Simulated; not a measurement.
CH6InNSi at 8 levels of theory: results, times and hardware

CH6InNSi has 10 atoms, and is taken here as neutral and with spin multiplicity 1. A run at the CCSD(T)/def2-TZVPP level (238 basis functions) finished in 2.6 min, on 4 threads of an Arm Neoverse V1. Every run below took under five minutes.

Neighbour distances include: In–C 2.28 Å, C–N 1.28 Å, Si–H 1.48 to 1.50 Å, N–H 1.03 Å. No bond of normal length joins CH2InN and SiH4, which come within 2.66 Å. Single points, run with an electronic-structure code. Settings: core potential. Each one ran with 4 threads of an Arm Neoverse V1.

Method     Basis                       Energy (hartree)  Correlation energy (hartree)  HOMO–LUMO gap (eV)  Dipole (D)  Wall time  Notes
PBE-D4     def2-TZVPP (238 functions)  −575.81780        –                             1.89                2.02        2.6 s      also forces
r²SCAN-D4  def2-TZVPP (238 functions)  −576.06658        –                             2.24                2.07        5.5 s      also forces
PBE0-D4    def2-TZVPP (238 functions)  −575.84593        –                             3.58                –           3.1 s
ωB97M-V    def2-TZVPP (238 functions)  −575.95547        –                             7.12                2.37        13 s       also forces
ωB97X-V    def2-TZVPP (238 functions)  −575.97939        –                             7.41                –           8.5 s
B2PLYP     def2-TZVPP (238 functions)  −575.66712        –                             –                   –           6.5 s      11 frozen orbitals
MP2        def2-QZVPP (446 functions)  −574.96331        −1.00533                      –                   –           27 s       11 frozen orbitals
CCSD(T)    def2-TZVPP (238 functions)  −574.79213        −0.84885                      –                   –           2.6 min    11 frozen orbitals

On like hardware and at like settings, r²SCAN-D4/def2-TZVPP took about 2.2 times as long as PBE-D4/def2-TZVPP, and ωB97M-V/def2-TZVPP about 5.1 times. No ratio to PBE-D4/def2-TZVPP is drawn for the other higher levels, since the runs differ in settings.

The CCSD(T)/def2-TZVPP run was launched with:
    dft run in.yaml --threads 4 --pin off --events-out ev --progress --plain --max-ram 10444MiB

Times are wall-clock times, each measured once on a shared host, where other jobs can slow it. The program was a development build of December 2026, and later builds may differ in speed. Unless noted, its times include a search for a lower state from other starts. The results hold for the settings shown, and need not be converged.
